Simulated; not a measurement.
# How long does r²SCAN take for InSi2HF2?

InSi2HF2 (SMILES F[Si][In][SiH+]F) has 6 atoms, and is taken here with a charge of +1 and with spin multiplicity 2. A run at the r²SCAN-D4/def2-SVP level (95 basis functions) took 5.4 s, on 2 threads of an Intel Xeon Platinum 8259CL (Cascade Lake).

Neighbour distances: In–Si 3.06 to 3.08 Å, Si–F 1.66 to 1.67 Å, Si–H 1.48 Å. Single points, computed with an electronic-structure code. Settings: unrestricted. Each one ran with 2 threads of an Intel Xeon Platinum 8259CL (Cascade Lake).

| Method | Basis | Energy (hartree) | Wall time | Notes |
| --- | --- | --- | --- | --- |
| r²SCAN-D4 | def2-SVP (95 functions) | −968.74896 | 5.4 s | no search from other starts; core potential |
| HF | STO-3G (56 functions) | −6450.51654 | 6.9 s |  |

No ratio is drawn from the two times, since the runs differ in settings.

The r²SCAN-D4/def2-SVP run was launched with `dft run input.yaml --threads 2 --pin off --max-ram 4350MiB --events-out events.jsonl --progress --plain --runs-dir runs`.

Times are wall-clock times, each measured once on a host shared with other jobs, which makes it rough. The times of the program are those of a development build of December 2026. Unless noted, its times include a search for a lower state from other starts. The results hold for the settings shown, and need not be converged.
